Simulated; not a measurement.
# AlH4S at 6 levels of theory: results, times and hardware

AlH4S has 6 atoms, and is taken here with a charge of +1 and with spin multiplicity 1. A run at the CCSD(T)/def2-TZVPP level (140 basis functions) took 6.5 s, on 2 threads of an Arm Neoverse V1.

Neighbour distances: Al–S 2.41 Å, S–H 1.35 Å, Al–H 1.56 Å. Single points, run with an electronic-structure code. Settings: def2-TZVPP (140 functions). Each run used 2 threads of an Arm Neoverse V1.
- PBE-D4: 0.95 s; energy −642.45274 hartree
- r²SCAN-D4: 2.7 s; energy −642.71005 hartree
- B3LYP-D4: 1.5 s; energy −642.81996 hartree
- PBE0-D4: 1.4 s; energy −642.51223 hartree, HOMO–LUMO gap 7.39 eV
- ωB97M-V: 4.7 s; energy −642.71572 hartree
- CCSD(T) (10 frozen orbitals): 6.5 s; energy −641.85717 hartree, correlation energy −0.30717 hartree

With matching settings and hardware, ωB97M-V took about 1.8 times as long as r²SCAN-D4, and CCSD(T) about 2.4 times.

The CCSD(T) run was launched with `dft run in.yaml --threads 2 --pin off --events-out ev --progress --plain --max-ram 4352MiB`.

Times are wall-clock times, each measured once on a shared host, where other jobs can slow it. The program was a development build of December 2026, and later builds may differ in speed. Unless noted, its times include a search for a lower state from other starts. Results belong to these settings; their convergence is not shown here.
